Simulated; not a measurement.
# Timings for C2H9GaSe: PBE, PBE0 and more

C2H9GaSe has 13 atoms, and is taken here as neutral and with spin multiplicity 3, which need not be its ground state. A run at the PBE0-D4/def2-TZVP level (212 basis functions) finished in 16 s, on 2 threads of an AMD EPYC 7R13 (Zen 3). Every run below took under a minute.

Neighbour distances: Ga–Se 2.61 Å, C–Se 1.94 Å, Ga–H 1.58 to 1.59 Å, C–H 1.10 Å. Single points, computed with an electronic-structure code. Settings: def2-TZVP (212 functions); unrestricted; no search from other starts. Each run used 2 threads of an AMD EPYC 7R13 (Zen 3).

| Method | Energy (hartree) | Wall time | Notes |
| --- | --- | --- | --- |
| PBE-D4 | −4407.09417 | 8.0 s | started from an earlier run |
| r²SCAN-D4 | −4407.78730 | 17 s | started from an earlier run |
| PBE0-D4 | −4407.22363 | 16 s |  |

No ratio to PBE-D4 is drawn for r²SCAN-D4 or PBE0-D4, because of different settings or a start from an earlier run.

The PBE0-D4 run was launched with `dft run in.yaml --threads 2 --pin off --events-out ev --progress --plain --max-ram 32768MiB --backend cpu`.

Each time is the wall time of a single run on a shared host, where other jobs can slow it. The program was a development build of December 2026, and later builds may differ in speed. The results hold for the settings shown, and need not be converged.
